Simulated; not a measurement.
# SiNHO at 10 levels of theory: results, times and hardware

SiNHO has 4 atoms, and is taken here as neutral and with spin multiplicity 3, which need not be its ground state. A run at the CCSD(T)/def2-QZVPP level (214 basis functions) finished in 65 s, on 4 threads of an Arm Neoverse V1.

Neighbour distances: Si–N 1.77 Å, N–O 1.27 Å, N–H 1.03 Å. Single points, run with an electronic-structure code. Settings: unrestricted.

| Method | Basis | Energy (hartree) | Correlation energy (hartree) | Wall time | Hardware | Notes |
| --- | --- | --- | --- | --- | --- | --- |
| PBE | cc-pVDZ (51 functions) | −419.65923 | – | 2.8 s | 1 thread, AMD EPYC 7R13 (Zen 3) |  |
| r²SCAN | cc-pVDZ (51 functions) | −419.84667 | – | 6.5 s | 1 thread, AMD EPYC 7R13 (Zen 3) |  |
| HF | cc-pVDZ (51 functions) | −418.72139 | – | 2.3 s | 1 thread, AMD EPYC 7R13 (Zen 3) |  |
| B3LYP | cc-pVDZ (51 functions) | −419.95661 | – | 1.5 s | 1 thread, AMD EPYC 7R13 (Zen 3) |  |
| PBE0 | cc-pVDZ (51 functions) | −419.67806 | – | 1.7 s | 1 thread, AMD EPYC 7R13 (Zen 3) |  |
| ωB97M-V | cc-pVDZ (51 functions) | −419.88152 | – | 6.5 s | 1 thread, AMD EPYC 7R13 (Zen 3) |  |
| B2PLYP | cc-pVDZ (51 functions) | −419.69646 | – | 2.3 s | 1 thread, AMD EPYC 7R13 (Zen 3) | 7 frozen orbitals |
| RPA@PBE | cc-pVDZ (51 functions) | −419.32317 | −0.64364 | 6.5 s | 1 thread, AMD EPYC 7R13 (Zen 3) | 7 frozen orbitals |
| CCSD(T) | cc-pVDZ (51 functions) | −419.14792 | −0.42654 | 7.0 s | 1 thread, AMD EPYC 7R13 (Zen 3) | 7 frozen orbitals |
| CCSD(T) | def2-QZVPP (214 functions) | −419.35986 | −0.56824 | 65 s | 4 threads, Arm Neoverse V1 | 7 frozen orbitals |
| CCSDT(Q) | cc-pVDZ (51 functions) | −419.15061 | −0.42922 | 11 s | 1 × NVIDIA H100 + 2 threads, AMD EPYC 7R13 (Zen 3) | 7 frozen orbitals |

No ratio to PBE/cc-pVDZ is drawn for the higher levels, because of different hardware or settings or searches for a lower state. CCSDT(Q)/cc-pVDZ lies 2.69 millihartree below CCSD(T)/cc-pVDZ.

The CCSD(T)/def2-QZVPP run was launched with `dft run in.yaml --threads 4 --pin off --events-out ev --progress --plain --max-ram 9574MiB`.

Times are wall-clock times, each measured once on a host shared with other jobs, which makes it rough. Other jobs may have used the GPU too. The program was a development build of December 2026, and later builds may differ in speed. Unless noted, its times include a search for a lower state from other starts. Results belong to these settings; their convergence is not shown here.
